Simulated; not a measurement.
# BSn7O15: results and run times by method

The system is a supercell of composition BSn7O15 with a charge of −1 per cell. A run at the HSE06 level (23 atoms, 1×1×1 shifted k mesh) needed 10 s, on 8 threads of an Intel Xeon 6975P-C (Granite Rapids), building on an earlier run. Every run below took under a minute.

Cell: 23 atoms, edges of 6.827, 6.827 and 6.476 Å, angles of 90°, 13.12 Å³ per atom. Single points with forces, computed with an electronic-structure code. Settings: a 1×1×1 shifted k mesh; no spin polarisation. Each run used 8 threads of an Intel Xeon 6975P-C (Granite Rapids).
- PBE (plane waves to 550 eV with PAW (an earlier set)): 1.3 s; gap 2.18 eV, largest force 0.017 eV/Å
- r²SCAN (plane waves to 500 eV with PAW (an earlier set)): 1.8 s; gap 2.51 eV, largest force 0.444 eV/Å
- HSE06 (plane waves to 420 eV with PAW (an earlier set); started from an earlier run; also populations and analysis of states): 10 s; gap 3.23 eV, largest force 0.636 eV/Å

No ratio to PBE is drawn for r²SCAN or HSE06, since the runs differ in settings. At one k point in this cell, the results of HSE06 may be off.

The HSE06 run was launched with `dft run input.yaml --threads 8 --pin off --max-ram 19783MiB --backend cpu --events-out ev --progress --plain --runs-dir out`.

Times are wall-clock times, each measured once on a shared host, where other jobs can slow it. The program was a development build of December 2026, and later builds may differ in speed. Gaps lie between the cell's highest filled and lowest empty level on the k mesh. The 1×1×1 mesh is coarse, and a denser one would cost more. The results hold for the settings shown, and need not be converged.
